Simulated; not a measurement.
# Tl2F at 9 levels of theory: results, times and hardware

Tl2F has 3 atoms, and is taken here with a charge of +1 and with spin multiplicity 1. A run at the CCSD(T)/def2-TZVPP level (131 basis functions) took 11 s, on 2 threads of an Arm Neoverse N1, building on an earlier run. Every run below took under a minute.

Neighbour distances: Tl–F 2.31 Å. Single points, computed with an electronic-structure code. Settings: no search from other starts; core potential; started from an earlier run. Hardware for each run: 2 threads of an Arm Neoverse N1.

| Method | Basis | Energy (hartree) | Correlation energy (hartree) | HOMO–LUMO gap (eV) | Wall time | Notes |
| --- | --- | --- | --- | --- | --- | --- |
| PBE-D4 | def2-TZVP (131 functions) | −444.81269 | – | 5.37 | 2.8 s | also forces |
| r²SCAN-D4 | def2-TZVP (131 functions) | −444.94500 | – | 5.98 | 4.5 s |  |
| PBE0-D4 | def2-TZVP (131 functions) | −444.73031 | – | 7.25 | 3.0 s |  |
| r²SCAN0-D4 | def2-TZVP (131 functions) | −444.80769 | – | 7.71 | 5.5 s |  |
| r²SCANh-D4 | def2-TZVP (131 functions) | −444.88962 | – | 6.68 | 5.5 s |  |
| PBE-QIDH | def2-TZVP (131 functions) | −444.26207 | – | – | 6.0 s | 9 frozen orbitals |
| MP2 | def2-TZVP (131 functions) | −443.40357 | −0.96407 | – | 2.8 s | 9 frozen orbitals |
| RPA@PBE | def2-TZVP (131 functions) | −443.64312 | −1.25394 | – | 6.0 s | 9 frozen orbitals |
| CCSD(T) | def2-TZVPP (131 functions) | −443.37017 | −0.93067 | – | 11 s | 9 frozen orbitals |

No ratio to PBE-D4/def2-TZVP is drawn for the higher levels, since the runs differ in settings.

The CCSD(T)/def2-TZVPP run was launched with `dft run in.yaml --threads 2 --pin off --events-out ev --progress --plain --max-ram 4352MiB`.

Times are wall-clock times, each measured once on a host shared with other jobs, which makes it rough. The times of the program are those of a development build of December 2026. Results belong to these settings; their convergence is not shown here.
